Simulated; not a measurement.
# LaCl3: results and run times by method

The system is a crystal of composition LaCl3. A run at the r²SCAN level (4 atoms, 6×6×4 k mesh) needed 11 s, on 1 thread of an Arm Neoverse V2, building on an earlier run.

Cell: 4 atoms, space group P6/mmm, edges of 5.201, 5.201 and 5.586 Å, angles of 90°, 90° and 120°, 32.71 Å³ per atom. Single points with analysis of states, computed with an electronic-structure code. Settings: a 6×6×4 k mesh; no spin polarisation; started from an earlier run. Hardware for each run: 1 thread of an Arm Neoverse V2.

| Method | Basis | Gap (eV) | Wall time |
| --- | --- | --- | --- |
| PBE | PAW, 420 eV | 3.49 | 5.5 s |
| r²SCAN | PAW, 500 eV | 4.08 | 11 s |

No ratio is drawn from the two times, since the runs differ in settings.

The r²SCAN run was launched with `dft run input.yaml --threads 1 --pin off --max-ram 2560MiB --backend cpu --events-out ev --progress --plain --runs-dir out`.

Each time is the wall time of a single run on a shared host, where other jobs can slow it. The times of the program are those of a development build of December 2026. Gaps are read on the k mesh, which can miss the band edges. Results belong to these settings; their convergence is not shown here.
